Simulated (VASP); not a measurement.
# The cost of calculations on InSi7O16

The system is a supercell of composition InSi7O16 with a charge of −1 per cell. A run at the r²SCAN level (24 atoms, 3×3×3 k mesh) finished in 2.8 min in VASP, on one NVIDIA H100 GPU and 1 MPI rank on an AMD EPYC 7R13 (Zen 3).

Cell: 24 atoms, edges of 8.562, 8.562 and 7.046 Å, angles of 65.7°, 65.7° and 48.6°, 14.40 Å³ per atom. Single points with forces, stress and field gradients, run with VASP 6.6.1. Settings: a 3×3×3 k mesh; no spin polarisation.
- PBE (plane waves to 520 eV with PAW (In_d, O, Si)): 11 min with 1 MPI rank on an AMD EPYC 9R45 (Zen 5); largest force 22.446 eV/Å
- r²SCAN (plane waves to 580 eV with PAW (In_d, O, Si)): 2.8 min on one NVIDIA H100 GPU and 1 MPI rank on an AMD EPYC 7R13 (Zen 3); largest force 23.173 eV/Å

No ratio is drawn from the two times, since the runs differ in hardware and settings. The forces show that the atoms are well away from equilibrium. The time of r²SCAN includes a first step with PBE, which took 83 s. A busy host probably lengthened the run of r²SCAN.

Each step of the r²SCAN run was launched with `mpirun -np 1 vasp_std > vasp.out`.

Each time is the wall time of a single run on a shared host, where other jobs can slow it. Other jobs may have used the GPU too. The results hold for the settings shown, and need not be converged.
